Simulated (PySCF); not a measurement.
# The cost of calculations on C2H6GeN2

C2H6GeN2 (SMILES [H]N=[CH][GeH2][N]=C) has 11 atoms, and is taken here as neutral and with spin multiplicity 1. An NMR calculation at the PBE0/pcSseg-2 level (291 basis functions) needed 44 s in PySCF, on 1 thread of an Arm Neoverse V1.

Neighbour distances include: Ge–N 1.86 Å, Ge–C 1.97 Å, C–N 1.26 to 1.27 Å, Ge–H 1.54 to 1.55 Å. NMR calculations, computed with PySCF 2.14.0 (with in-house routines). Settings: pcSseg-2 (291 functions); density fitting. Each run used 1 thread of an Arm Neoverse V1.

| Method | Mean C shielding (ppm) | Mean H shielding (ppm) | HOMO–LUMO gap (eV) | Wall time |
| --- | --- | --- | --- | --- |
| B97-2 | −1.9 | 23.30 | 5.66 | 44 s |
| PBE0 | −5.5 | 23.09 | 5.96 | 44 s |
| WP04 | −15.7 | 23.95 | 5.01 | 45 s |

No ratio to B97-2 is drawn for PBE0, because of possibly different loads on the hosts.

Each time is the wall time of a single run on a shared host, where other jobs can slow it. The results hold for the settings shown, and need not be converged.
